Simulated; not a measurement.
Timings for AgZnF3: PBE and r²SCAN

The system is a crystal of composition AgZnF3. A relaxation of cell and atoms at the r²SCAN+rVV10 level (10 atoms, 6×6×6 k mesh) needed 64 s, on 4 threads of an Arm Neoverse V1.

Starting cell: 10 atoms, space group I4/mcm, edges of 5.903 Å, angles of 116°, 116° and 97.1°, 15.30 Å³ per atom. Relaxation of cell and atoms, computed with an electronic-structure code. Settings: plane waves to 500 eV with PAW; a 6×6×6 k mesh; no spin polarisation. r²SCAN+rVV10 took 64 s on 4 threads of an Arm Neoverse V1. Result: relaxed volume 15.06 Å³/atom, no gap.

Starting cell: 10 atoms, space group I4/mcm, edges of 5.761 Å, angles of 121.3°, 121.3° and 87.8°, 13.25 Å³ per atom. Relaxation of cell and atoms, computed with an electronic-structure code. Settings: plane waves to 420 eV with PAW; a 3×3×3 k mesh; no spin polarisation. PBE took 14 s on 1 thread of an Intel Xeon Platinum 8488C (Sapphire Rapids). Result: relaxed volume 13.12 Å³/atom, gap 1.51 eV.

The r²SCAN+rVV10 run was launched with:
    dft run input.yaml --threads 4 --pin off --max-ram 4608MiB --backend cpu --events-out ev --progress --plain --runs-dir out

Each time is the wall time of a single run on a host shared with other jobs, which makes it rough. The program was a development build of December 2026, and later builds may differ in speed. Gaps are read on the k mesh, which can miss the band edges. Results belong to these settings; their convergence is not shown here.
